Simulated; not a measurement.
The cost of calculations on Ga2N2H6F2

Ga2N2H6F2 has 12 atoms, and is taken here as neutral and with spin multiplicity 1. A run at the r²SCAN-D4/def2-SVP level (150 basis functions) finished in 4.5 s, on 2 threads of an Arm Neoverse V1.

Neighbour distances include: Ga–Ga 2.69 Å, Ga–F 1.77 to 1.82 Å, Ga–N 1.84 to 2.41 Å, Ga–H 1.53 Å. Single points, computed with an electronic-structure code. Hardware for each run: 2 threads of an Arm Neoverse V1.

Method     Basis                     Energy (hartree)  HOMO–LUMO gap (eV)  Wall time  Notes
r²SCAN-D4  def2-SVP (150 functions)  −4161.74767       3.39                4.5 s      no search from other starts
HF         STO-3G (62 functions)     −4108.80486       –                   0.91 s

No ratio is drawn from the two times, since the runs differ in settings.

The r²SCAN-D4/def2-SVP run was launched with:
    dft run input.yaml --threads 2 --pin off --max-ram 6090MiB --events-out events.jsonl --progress --plain --runs-dir runs

Times are wall-clock times, each measured once on a host shared with other jobs, which makes it rough. The times of the program are those of a development build of December 2026. Unless noted, its times include a search for a lower state from other starts. The results hold for the settings shown, and need not be converged.
